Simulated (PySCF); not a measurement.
# C5H6O: results and run times by method

C5H6O (SMILES C#CC(=C)CO) has 12 atoms, and is taken here as neutral and with spin multiplicity 1. An NMR calculation at the PBE0/pcSseg-1 level (132 basis functions) took 14 s in PySCF, on 1 thread of an Arm Neoverse V1.

Neighbour distances: C–O 1.40 Å, C–C 1.20 to 1.51 Å, O–H 0.96 Å, C–H 1.05 to 1.10 Å. NMR calculations, computed with PySCF 2.14.0 (with in-house routines). Settings: density fitting. Hardware for each run: 1 thread of an Arm Neoverse V1.
- PBE (6-31++G**, 144 functions; continuum solvent, chloroform): 9.4 s; mean C shielding 100.3 ppm, mean H shielding 27.49 ppm, HOMO–LUMO gap 4.28 eV
- PBE0 (pcSseg-1, 132 functions; also field gradients and fields on a grid): 14 s; mean C shielding 84.0 ppm, mean H shielding 27.72 ppm, HOMO–LUMO gap 6.34 eV

No cost ratio is given, since the runs differ in settings.

Times are wall-clock times, each measured once on a host shared with other jobs, which makes it rough. The results hold for the settings shown, and need not be converged.
